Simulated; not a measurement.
# Timings for Na8Li2: PBE, RPA@PBE and more

Na8Li2 has 10 atoms, and is taken here with a charge of −1 and with spin multiplicity 2. A run at the RPA@PBE/def2-TZVPD level (314 basis functions) needed 42 s, on 4 threads of an AMD EPYC 7B13 (Zen 3), building on an earlier run. Every run below took under five minutes.

Neighbour distances: Na–Na 3.40 to 3.99 Å, Na–Li 3.18 to 3.55 Å, Li–Li 2.95 Å. Single points, run with an electronic-structure code. Settings: unrestricted; no search from other starts. Each run used 4 threads of an AMD EPYC 7B13 (Zen 3).

| Method | Basis | Energy (hartree) | Correlation energy (hartree) | Wall time | Notes |
| --- | --- | --- | --- | --- | --- |
| LDA | def2-TZVPD (314 functions) | −1306.46406 | – | 10 s | started from an earlier run |
| PBE | def2-TZVPD (314 functions) | −1312.52495 | – | 18 s | started from an earlier run; also forces |
| r²SCAN | def2-TZVPD (314 functions) | −1313.21315 | – | 2.0 min | started from an earlier run |
| HF | STO-3G (82 functions) | −1292.56070 | – | 1.5 s |  |
| PBE0 | def2-TZVPD (314 functions) | −1312.63593 | – | 43 s | started from an earlier run |
| B2PLYP | def2-TZVPD (314 functions) | −1312.88398 | – | 78 s | 8 frozen orbitals; started from an earlier run |
| MP2 | def2-TZVPD (314 functions) | −1311.27587 | −1.50891 | 60 s | 8 frozen orbitals; started from an earlier run |
| RPA@PBE | def2-TZVPD (314 functions) | −1312.14734 | −2.44236 | 42 s | 8 frozen orbitals; started from an earlier run |

No ratio to PBE/def2-TZVPD is drawn for the higher levels, since the runs differ in settings. The highest filled level lies above zero in at least one run, where the extra charge is then held only by the finite basis. ⟨S²⟩ of the unrestricted determinant reaches 2.74, against 0.75 for a pure spin state.

The RPA@PBE/def2-TZVPD run was launched with `dft run in.yaml --threads 4 --pin off --events-out ev --progress --plain --max-ram 4787MiB`.

Each time is the wall time of a single run on a shared host, where other jobs can slow it. The program was a development build of December 2026, and later builds may differ in speed. The results hold for the settings shown, and need not be converged.
